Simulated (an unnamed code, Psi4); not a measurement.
The cost of calculations on C3H3F3

C3H3F3 (SMILES FC1C(F)C1F) has 9 atoms, and is taken here as neutral and with spin multiplicity 1. A run at the CCSD(T)/def2-TZVPP level (228 basis functions) needed 2.5 min in the unnamed code, on 4 threads of an Arm Neoverse V1.

Neighbour distances: C–F 1.35 to 1.36 Å, C–C 1.49 to 1.51 Å, C–H 1.09 Å. Single points, run with the unnamed code. Each one ran with 4 threads of an Arm Neoverse V1.

Method     Basis                       Energy (hartree)  Correlation energy (hartree)  HOMO–LUMO gap (eV)  Dipole (D)  Wall time  Notes
LDA        def2-TZVPP (228 functions)  −412.80320        –                             6.13                –           0.95 s
revPBE-D4  def2-TZVPP (228 functions)  −415.64674        –                             6.27                –           1.6 s
B97M-V     def2-TZVPP (228 functions)  −415.65624        –                             7.10                –           6.5 s
r²SCAN-D4  def2-TZVPP (228 functions)  −415.57187        –                             6.96                1.18        3.5 s      also forces
BHLYP-D4   def2-TZVPP (228 functions)  −415.58428        –                             11.59               –           2.3 s
HSE06-D4   def2-TZVPP (228 functions)  −415.32743        –                             8.17                –           2.3 s
PBE0-D4    def2-TZVPP (228 functions)  −415.34620        –                             8.97                –           2.1 s
B2PLYP     def2-TZVPP (228 functions)  −415.49765        –                             –                   –           3.9 s      6 frozen orbitals
MP2        def2-QZVPP (432 functions)  −415.11504        −1.32642                      –                   –           16 s       6 frozen orbitals
RPA@PBE    def2-TZVPP (228 functions)  −415.57582        −1.87335                      –                   –           4.2 s      6 frozen orbitals
CCSD(T)    def2-TZVPP (228 functions)  −415.05701        −1.28630                      –                   –           2.5 min    6 frozen orbitals

At the same numerical settings on the same kind of machine, B2PLYP/def2-TZVPP took about 2.5 times as long as revPBE-D4/def2-TZVPP, RPA@PBE/def2-TZVPP about 2.7 times and CCSD(T)/def2-TZVPP about 96 times. No ratio to revPBE-D4/def2-TZVPP is drawn for r²SCAN-D4/def2-TZVPP or MP2/def2-QZVPP, since the runs differ in settings.

Neighbour distances: C–F 1.35 to 1.36 Å, C–C 1.49 to 1.51 Å, C–H 1.09 Å. Single points, computed with Psi4 1.11. Settings: density fitting. Each run used 2 threads of an AMD EPYC 7R43 (Zen 3).

Method     Basis                       Energy (hartree)  Correlation energy (hartree)  HOMO–LUMO gap (eV)  Dipole (D)  Notes
PBE-D4     def2-TZVPP (228 functions)  −415.33879        –                             6.24                1.12
r²SCAN-D4  def2-TZVPP (228 functions)  −415.57197        –                             6.97                1.18
B3LYP-D4   def2-TZVPP (228 functions)  −415.77090        –                             8.48                1.23
MP2        def2-QZVPP (432 functions)  −415.11451        −1.32599                      –                   –           6 frozen orbitals; density fitting for correlation
CCSD(T)    def2-TZVPP (228 functions)  −415.05767        −1.28703                      –                   –           6 frozen orbitals; density fitting for correlation

No ratio to PBE-D4/def2-TZVPP is drawn for the higher levels, since the runs differ in settings.

The CCSD(T)/def2-TZVPP (unnamed code) run was launched with:
    dft run in.yaml --threads 4 --pin off --events-out ev --progress --plain --max-ram 10444MiB

Times are wall-clock times, each measured once on a host shared with other jobs, which makes it rough. The unnamed code was a development build of December 2026, and later builds may differ in speed. Unless noted, its times include a search for a lower state from other starts. The results hold for the settings shown, and need not be converged.
